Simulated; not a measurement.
# The cost of calculations on CH6BClO3

CH6BClO3 has 12 atoms, and is taken here as neutral and with spin multiplicity 1. A geometry optimisation at the BHLYP-D4/def2-SVP level (118 basis functions) needed 92 s, on 2 threads of an Arm Neoverse V2.

Neighbour distances at the start include: B–Cl 1.84 Å, C–O 1.40 Å, B–O 1.33 to 1.34 Å, O–H 0.95 to 0.96 Å. No bond of normal length joins BH2O2Cl and CH4O, which come within 2.63 Å. Geometry optimisation, run with an electronic-structure code. Settings: def2-SVP (118 functions). BHLYP-D4 took 92 s on 2 threads of an Arm Neoverse V2. Result: energy −752.07787 hartree, dipole 2.44 D.

Neighbour distances at the start include: B–Cl 1.77 Å, C–O 1.39 Å, B–O 1.34 to 1.38 Å, O–H 0.98 to 0.99 Å. No bond of normal length joins BH2O2Cl and CH4O, which come within 2.19 Å. Geometry optimisation, run with an electronic-structure code. Settings: def2-SVP (118 functions). LDA took 35 s on 4 threads of an Intel Xeon Platinum 8259CL (Cascade Lake). Result: energy −748.45208 hartree, dipole 3.68 D.

The BHLYP-D4 run was launched with `dft run input.yaml --threads 2 --pin off --max-ram 3072MiB --backend cpu --events-out ev --progress --plain --runs-dir out`.

Times are wall-clock times, each measured once on a shared host, where other jobs can slow it. The program was a development build of December 2026, and later builds may differ in speed. Unless noted, its times include a search for a lower state from other starts. Results belong to these settings; their convergence is not shown here.
